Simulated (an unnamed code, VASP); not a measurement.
# Si2N: PBEsol and r²SCAN

The system is a crystal of composition Si2N. A relaxation of cell and atoms at the r²SCAN level (6 atoms, 6×6×8 k mesh) needed 87 s in the unnamed code, on 2 threads of an Arm Neoverse V2.

Starting cell: 6 atoms, space group P4_2/mnm, edges of 4.266, 4.266 and 2.599 Å, angles of 90°, 7.89 Å³ per atom. Relaxation of cell and atoms, computed with the unnamed code. Settings: plane waves to 500 eV with PAW; a 6×6×8 k mesh; no spin polarisation. r²SCAN took 87 s on 2 threads of an Arm Neoverse V2. Result: relaxed volume 18.62 Å³/atom, no gap.

Starting cell: 6 atoms, space group P4_2/mnm, edges of 6.382, 6.382 and 2.558 Å, angles of 90°, 17.36 Å³ per atom. Relaxation of cell and atoms, run with VASP 6.6.1. Settings: plane waves to 600 eV with PAW (N, Si); a 6×6×14 k mesh; no spin polarisation; PBEsol. Result: relaxed volume 17.31 Å³/atom, no gap.

The r²SCAN run was launched with `dft run input.yaml --threads 2 --pin off --max-ram 5120MiB --backend cpu --events-out ev --progress --plain --runs-dir out`.

Each time is the wall time of a single run on a shared host, where other jobs can slow it. The times of the unnamed code are those of a development build of December 2026. The results hold for the settings shown, and need not be converged.
